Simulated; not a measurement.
# How long does CCSD(T) take for C3H8BGa?

C3H8BGa (SMILES [BH2][GaH][C](=C)C) has 13 atoms, and is taken here as neutral and with spin multiplicity 1. A run at the CCSD(T)/def2-TZVPP level (284 basis functions) needed 4.6 min, on 4 threads of an Arm Neoverse V2. Every run below took under five minutes.

Neighbour distances include: Ga–C 1.97 Å, Ga–B 2.07 Å, C–C 1.34 to 1.50 Å, Ga–H 1.58 Å. Single points, computed with an electronic-structure code. Hardware for each run: 4 threads of an Arm Neoverse V2.

| Method | Basis | Energy (hartree) | Correlation energy (hartree) | HOMO–LUMO gap (eV) | Dipole (D) | Wall time | Notes |
| --- | --- | --- | --- | --- | --- | --- | --- |
| LDA | def2-TZVPP (284 functions) | −2064.34613 | – | 2.82 | – | 1.5 s |  |
| BLYP-D4 | def2-TZVPP (284 functions) | −2068.81806 | – | 3.05 | – | 2.5 s |  |
| B97M-V | def2-TZVPP (284 functions) | −2068.45631 | – | 3.55 | – | 11 s |  |
| r²SCAN-D4 | def2-TZVPP (284 functions) | −2068.70381 | – | 3.59 | 0.61 | 5.5 s | also forces |
| BHLYP-D4 | def2-TZVPP (284 functions) | −2068.70753 | – | 7.27 | – | 3.6 s |  |
| HSE06-D4 | def2-TZVPP (284 functions) | −2068.36326 | – | 4.36 | – | 3.5 s |  |
| PBE0-D4 | def2-TZVPP (284 functions) | −2068.37408 | – | 5.14 | – | 3.4 s |  |
| B2PLYP | def2-TZVPP (284 functions) | −2068.30134 | – | – | – | 6.5 s | 13 frozen orbitals |
| MP2 | def2-QZVPP (557 functions) | −2067.33515 | −1.11398 | – | – | 28 s | 13 frozen orbitals |
| RPA@PBE | def2-TZVPP (284 functions) | −2067.50786 | −1.40144 | – | – | 7.0 s | 13 frozen orbitals |
| CCSD(T) | def2-TZVPP (284 functions) | −2067.08638 | −0.91183 | – | – | 4.6 min | 13 frozen orbitals |

At the same numerical settings on the same kind of machine, B2PLYP/def2-TZVPP took about 4.3 times as long as LDA/def2-TZVPP, RPA@PBE/def2-TZVPP about 4.7 times and CCSD(T)/def2-TZVPP about 180 times. No ratio to LDA/def2-TZVPP is drawn for r²SCAN-D4/def2-TZVPP or MP2/def2-QZVPP, since the runs differ in settings.

The CCSD(T)/def2-TZVPP run was launched with `dft run in.yaml --threads 4 --pin off --events-out ev --progress --plain --max-ram 10444MiB`.

Each time is the wall time of a single run on a shared host, where other jobs can slow it. The times of the program are those of a development build of December 2026. Unless noted, its times include a search for a lower state from other starts. Results belong to these settings; their convergence is not shown here.
